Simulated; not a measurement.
# How long does PBE0 take for In2As2?

In2As2 has 4 atoms, and is taken here with a charge of −1 and with spin multiplicity 2. A run at the PBE0-D4/def2-TZVPD level (220 basis functions) needed 14 s, on 4 threads of an Arm Neoverse V1.

Neighbour distances: In–As 2.88 Å, As–As 2.32 Å. Single points, run with an electronic-structure code. Settings: def2-TZVPD (220 functions); unrestricted; no search from other starts; core potential. Hardware for each run: 4 threads of an Arm Neoverse V1.

| Method | Energy (hartree) | Wall time | Notes |
| --- | --- | --- | --- |
| PBE-D4 | −4851.54203 | 6.0 s | started from an earlier run |
| r²SCAN-D4 | −4852.31461 | 14 s | started from an earlier run |
| PBE0-D4 | −4851.65290 | 14 s |  |

No ratio to PBE-D4 is drawn for r²SCAN-D4 or PBE0-D4, because of different settings or a start from an earlier run. The highest filled level lies above zero in at least one run, where the extra charge is then held only by the finite basis.

The PBE0-D4 run was launched with `dft run in.yaml --threads 4 --pin off --events-out ev --progress --plain --max-ram 4787MiB`.

Times are wall-clock times, each measured once on a shared host, where other jobs can slow it. The times of the program are those of a development build of December 2026. Results belong to these settings; their convergence is not shown here.
